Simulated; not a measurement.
# How long does PBE0 take for AsSe2?

AsSe2 has 3 atoms, and is taken here with a charge of +1 and with spin multiplicity 1. A run at the PBE0-D4/def2-TZVP level (144 basis functions) took 2.1 s, on 4 threads of an Arm Neoverse V1, building on an earlier run. Every run below took under ten seconds.

Neighbour distances: Se–Se 2.38 Å, As–Se 2.34 Å. Single points, run with an electronic-structure code. Settings: def2-TZVP (144 functions); no search from other starts; started from an earlier run. Hardware for each run: 4 threads of an Arm Neoverse V1.
- PBE-D4: 1.0 s; energy −7037.68851 hartree, HOMO–LUMO gap 0.34 eV
- r²SCAN-D4: 2.6 s; energy −7038.68999 hartree, HOMO–LUMO gap 0.48 eV
- PBE0-D4: 2.1 s; energy −7037.88565 hartree, HOMO–LUMO gap 1.96 eV

No ratio to PBE-D4 is drawn for r²SCAN-D4 or PBE0-D4, because of a start from an earlier run.

The PBE0-D4 run was launched with `dft run in.yaml --threads 4 --pin off --events-out ev --progress --plain --max-ram 3916MiB`.

Each time is the wall time of a single run on a shared host, where other jobs can slow it. The times of the program are those of a development build of December 2026. The results hold for the settings shown, and need not be converged.
